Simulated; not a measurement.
# CH4BrFSi: results and run times by method

CH4BrFSi (SMILES FC[SiH2]Br) has 8 atoms, and is taken here as neutral and with spin multiplicity 1. A run at the CCSD(T)/def2-TZVPP level (208 basis functions) finished in 90 s, on 4 threads of an Arm Neoverse V1. Every run below took under five minutes.

Neighbour distances include: Si–Br 2.22 Å, Si–C 1.89 Å, C–F 1.39 Å, Si–H 1.48 Å. Single points, computed with an electronic-structure code. Each run used 4 threads of an Arm Neoverse V1.

| Method | Basis | Energy (hartree) | Correlation energy (hartree) | HOMO–LUMO gap (eV) | Dipole (D) | Wall time | Notes |
| --- | --- | --- | --- | --- | --- | --- | --- |
| LDA | def2-TZVPP (208 functions) | −2998.36504 | – | 5.62 | – | 0.95 s |  |
| revPBE-D4 | def2-TZVPP (208 functions) | −3003.79428 | – | 5.84 | – | 1.5 s |  |
| B97M-V | def2-TZVPP (208 functions) | −3003.53329 | – | 6.52 | – | 7.5 s |  |
| r²SCAN-D4 | def2-TZVPP (208 functions) | −3004.00117 | – | 6.46 | 0.33 | 4.0 s | also forces |
| HSE06-D4 | def2-TZVPP (208 functions) | −3003.53915 | – | 7.27 | – | 2.6 s |  |
| LC-ωPBE | def2-TZVPP (208 functions) | −3003.58512 | – | 13.00 | – | 2.0 s |  |
| PBE0-D4 | def2-TZVPP (208 functions) | −3003.54810 | – | 8.05 | – | 2.3 s |  |
| PBE-QIDH | def2-TZVPP (208 functions) | −3003.13248 | – | – | – | 4.0 s | 16 frozen orbitals |
| MP2 | def2-QZVPP (393 functions) | −3002.33983 | −1.18039 | – | – | 15 s | 16 frozen orbitals |
| RPA@PBE | def2-TZVPP (208 functions) | −3002.34307 | −1.30381 | – | – | 3.7 s | 16 frozen orbitals |
| CCSD(T) | def2-TZVPP (208 functions) | −3001.97283 | −0.87811 | – | – | 90 s | 16 frozen orbitals |

With matching settings and hardware, PBE-QIDH/def2-TZVPP took about 2.6 times as long as revPBE-D4/def2-TZVPP, RPA@PBE/def2-TZVPP about 2.4 times and CCSD(T)/def2-TZVPP about 60 times. No ratio to revPBE-D4/def2-TZVPP is drawn for r²SCAN-D4/def2-TZVPP or MP2/def2-QZVPP, since the runs differ in settings.

The CCSD(T)/def2-TZVPP run was launched with `dft run in.yaml --threads 4 --pin off --events-out ev --progress --plain --max-ram 10444MiB`.

Each time is the wall time of a single run on a host shared with other jobs, which makes it rough. The program was a development build of December 2026, and later builds may differ in speed. Unless noted, its times include a search for a lower state from other starts. The results hold for the settings shown, and need not be converged.
